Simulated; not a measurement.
# Timings for C2H4BClO2: LDA, CCSD(T) and more

C2H4BClO2 (SMILES ClB1COCO1) has 10 atoms, and is taken here as neutral and with spin multiplicity 1. A run at the CCSD(T)/def2-TZVPP level (253 basis functions) needed 4.1 min, on 4 threads of an Arm Neoverse V1. Every run below took under five minutes.

Neighbour distances include: B–Cl 1.74 Å, C–O 1.39 to 1.43 Å, B–O 1.35 Å, B–C 1.57 Å. Single points, computed with an electronic-structure code. Each run used 4 threads of an Arm Neoverse V1.

| Method | Basis | Energy (hartree) | Correlation energy (hartree) | HOMO–LUMO gap (eV) | Dipole (D) | Wall time | Notes |
| --- | --- | --- | --- | --- | --- | --- | --- |
| LDA | def2-TZVPP (253 functions) | −710.76137 | – | 4.93 | – | 1.5 s |  |
| revPBE-D4 | def2-TZVPP (253 functions) | −714.17073 | – | 5.15 | – | 2.4 s |  |
| B97M-V | def2-TZVPP (253 functions) | −714.16031 | – | 6.00 | – | 12 s |  |
| r²SCAN-D4 | def2-TZVPP (253 functions) | −714.14725 | – | 5.76 | 1.07 | 6.0 s | also forces |
| CAM-B3LYP-D4 | def2-TZVPP (253 functions) | −714.22713 | – | 10.32 | – | 4.0 s |  |
| HSE06-D4 | def2-TZVPP (253 functions) | −713.85940 | – | 6.91 | – | 3.9 s |  |
| PBE0-D4 | def2-TZVPP (253 functions) | −713.88024 | – | 7.70 | – | 3.4 s |  |
| PBE-QIDH | def2-TZVPP (253 functions) | −713.75380 | – | – | – | 7.0 s | 10 frozen orbitals |
| MP2 | def2-QZVPP (475 functions) | −713.35453 | −1.15855 | – | – | 27 s | 10 frozen orbitals |
| RPA@PBE | def2-TZVPP (253 functions) | −713.80947 | −1.70564 | – | – | 7.0 s | 10 frozen orbitals |
| CCSD(T) | def2-TZVPP (253 functions) | −713.32929 | −1.15744 | – | – | 4.1 min | 10 frozen orbitals |

On like hardware and at like settings, PBE-QIDH/def2-TZVPP took about 4.7 times as long as LDA/def2-TZVPP, RPA@PBE/def2-TZVPP about 4.7 times and CCSD(T)/def2-TZVPP about 160 times. No ratio to LDA/def2-TZVPP is drawn for r²SCAN-D4/def2-TZVPP or MP2/def2-QZVPP, since the runs differ in settings.

The CCSD(T)/def2-TZVPP run was launched with `dft run in.yaml --threads 4 --pin off --events-out ev --progress --plain --max-ram 10444MiB`.

Times are wall-clock times, each measured once on a host shared with other jobs, which makes it rough. The program was a development build of December 2026, and later builds may differ in speed. Unless noted, its times include a search for a lower state from other starts. The results hold for the settings shown, and need not be converged.
